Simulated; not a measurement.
# What PBE and HSE06 cost for LaHf7HO16

The system is a supercell of composition LaHf7HO16 with a charge of +1 per cell. A run at the HSE06 level (25 atoms, 1×1×1 shifted k mesh) took 51 s, on one NVIDIA H100 GPU and 2 threads of an AMD EPYC 7R13 (Zen 3), building on an earlier run. Every run below took under a minute.

Cell: 25 atoms, edges of 7.471, 6.784 and 7.336 Å, angles of 63.8°, 65.7° and 61.7°, 11.36 Å³ per atom. Single points with forces, run with an electronic-structure code. Settings: a 1×1×1 shifted k mesh; spin-polarised; total moment held. Hardware for each run: one NVIDIA H100 GPU and 2 threads of an AMD EPYC 7R13 (Zen 3).
- PBE (plane waves to 550 eV with PAW (an earlier set)): 5.2 s; gap 0.15 eV, largest force 0.020 eV/Å, net moment 1.00 μB
- r²SCAN (plane waves to 500 eV with PAW (an earlier set)): 8.5 s; gap 0.19 eV, largest force 0.478 eV/Å, net moment 1.00 μB
- HSE06 (plane waves to 420 eV with PAW (an earlier set); started from an earlier run; also populations, field gradients and analysis of states): 51 s; gap 0.73 eV, largest force 0.626 eV/Å, net moment 1.00 μB

No ratio to PBE is drawn for r²SCAN or HSE06, since the runs differ in settings. At one k point in this cell, the results of HSE06 may be off.

Times are wall-clock times, each measured once on a shared host, where other jobs can slow it. Other jobs may have used the GPU too. The program was a development build of December 2026, and later builds may differ in speed. With spin, its times can include a search for a lower state. Gaps lie between the cell's highest filled and lowest empty level on the k mesh. The 1×1×1 mesh is coarse, and a denser one would cost more. The results hold for the settings shown, and need not be converged.
